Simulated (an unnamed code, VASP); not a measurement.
# The cost of calculations on Ge

The system is a crystal of composition Ge. A run at the HSE06 level (8 atoms, 6×6×6 k mesh) took 1.7 min in the unnamed code, on 8 threads of an Intel Xeon 6975P-C (Granite Rapids).

Cell: 8 atoms, space group R-3, edges of 6.012 Å, angles of 110°, 20.50 Å³ per atom. Single points with forces and stress, run with the unnamed code. Settings: no spin polarisation.

| Method | Basis | k mesh | Gap (eV) | Pressure (GPa) | Largest force (eV/Å) | Wall time | Hardware | Notes |
| --- | --- | --- | --- | --- | --- | --- | --- | --- |
| PBEsol | PAW (an earlier set), 420 eV | 9×9×9 | none | 0.0 | 0.002 | 28 s | 4 threads, Arm Neoverse V2 | also fields on a grid |
| r²SCAN | PAW (an earlier set), 500 eV | 9×9×9 | none | 0.5 | 0.214 | 47 s | 4 threads, Intel Xeon Platinum 8259CL (Cascade Lake) |  |
| HSE06 | PAW (an earlier set), 420 eV | 6×6×6 | none | 0.3 | 0.182 | 1.7 min | 8 threads, Intel Xeon 6975P-C (Granite Rapids) |  |

No ratio to PBEsol is drawn for r²SCAN or HSE06, since the runs differ in hardware and settings.

Starting cell: 8 atoms, space group R-3, edges of 6.120 Å, angles of 110°, 21.63 Å³ per atom. Relaxations of cell and atoms, computed with VASP 6.6.1. Settings: no spin polarisation.

| Method | Basis | k mesh | Relaxed volume (Å³/atom) | Gap (eV) |
| --- | --- | --- | --- | --- |
| PBEsol | PAW (Ge_d), 600 eV | 9×9×9 | 20.49 | none |
| r²SCAN | PAW (Ge_d), 550 eV | 5×5×5 | 20.88 | none |

The HSE06 run was launched with `dft run input.yaml --threads 8 --pin off --max-ram 22528MiB --backend cpu --events-out ev --progress --plain --runs-dir out`.

Times are wall-clock times, each measured once on a shared host, where other jobs can slow it. The unnamed code was a development build of December 2026, and later builds may differ in speed. The results hold for the settings shown, and need not be converged.
